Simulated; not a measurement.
# Timings for CH4KNO: HF and r²SCAN

CH4KNO has 8 atoms, and is taken here as neutral and with spin multiplicity 1. A run at the r²SCAN-D4/def2-SVP level (86 basis functions) took 2.5 s, on 2 threads of an Intel Xeon at 2.5 GHz (Skylake/Cascade Lake).

Neighbour distances include: K–O 2.50 Å, K–C 3.29 Å, C–O 1.21 Å, C–N 1.33 Å. Single points, run with an electronic-structure code. Each run used 2 threads of an Intel Xeon at 2.5 GHz (Skylake/Cascade Lake).

| Method | Basis | Energy (hartree) | Wall time | Notes |
| --- | --- | --- | --- | --- |
| r²SCAN-D4 | def2-SVP (86 functions) | −770.04733 | 2.5 s | no search from other starts |
| HF | STO-3G (32 functions) | −760.27469 | 0.45 s |  |

No cost ratio is given, since the runs differ in settings.

The r²SCAN-D4/def2-SVP run was launched with `dft run input.yaml --threads 2 --pin off --max-ram 4350MiB --events-out events.jsonl --progress --plain --runs-dir runs`.

Times are wall-clock times, each measured once on a shared host, where other jobs can slow it. The times of the program are those of a development build of December 2026. Unless noted, its times include a search for a lower state from other starts. The results hold for the settings shown, and need not be converged.
